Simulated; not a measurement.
# The cost of calculations on CH7LiOSi2

CH7LiOSi2 has 12 atoms, and is taken here as neutral and with spin multiplicity 1. A run at the r²SCAN-D4/def2-SVP level (108 basis functions) needed 2.7 s, on 2 threads of an Intel Xeon at 2.7 GHz. Every run below took under ten seconds.

Neighbour distances include: Si–O 1.63 Å, Si–C 1.94 Å, Li–Si 2.44 Å, C–O 1.45 Å. Single points, computed with an electronic-structure code. Each one ran with 2 threads of an Intel Xeon at 2.7 GHz.

| Method | Basis | Energy (hartree) | Wall time | Notes |
| --- | --- | --- | --- | --- |
| r²SCAN-D4 | def2-SVP (108 functions) | −703.65577 | 2.7 s | no search from other starts |
| HF | STO-3G (40 functions) | −693.92896 | 0.34 s |  |

No cost ratio is given, since the runs differ in settings.

The r²SCAN-D4/def2-SVP run was launched with `dft run input.yaml --threads 2 --pin off --max-ram 4350MiB --events-out events.jsonl --progress --plain --runs-dir runs`.

Each time is the wall time of a single run on a host shared with other jobs, which makes it rough. The program was a development build of December 2026, and later builds may differ in speed. Unless noted, its times include a search for a lower state from other starts. The results hold for the settings shown, and need not be converged.
